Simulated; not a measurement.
# CH6AlFOSn at 2 levels of theory: results, times and hardware

CH6AlFOSn has 11 atoms, and is taken here as neutral and with spin multiplicity 1. A run at the r²SCAN-D4/def2-SVP level (116 basis functions) needed 2.8 s, on 2 threads of an AMD EPYC 7R43 (Zen 3). Every run below took under ten seconds.

Neighbour distances include: Al–Sn 3.10 Å, Sn–O 2.30 Å, Sn–C 2.18 Å, Al–F 1.66 Å. No bond of normal length joins CH4AlFOSn, H and H, which come within 0.81 Å. Single points, computed with an electronic-structure code. Each run used 2 threads of an AMD EPYC 7R43 (Zen 3).

| Method | Basis | Energy (hartree) | HOMO–LUMO gap (eV) | Wall time | Notes |
| --- | --- | --- | --- | --- | --- |
| r²SCAN-D4 | def2-SVP (116 functions) | −673.30117 | 1.71 | 2.8 s | no search from other starts; core potential |
| HF | STO-3G (57 functions) | −6415.08630 | – | 0.91 s |  |

No ratio is drawn from the two times, since the runs differ in settings.

The r²SCAN-D4/def2-SVP run was launched with `dft run input.yaml --threads 2 --pin off --max-ram 4350MiB --events-out events.jsonl --progress --plain --runs-dir runs`.

Each time is the wall time of a single run on a host shared with other jobs, which makes it rough. The program was a development build of December 2026, and later builds may differ in speed. Unless noted, its times include a search for a lower state from other starts. Results belong to these settings; their convergence is not shown here.
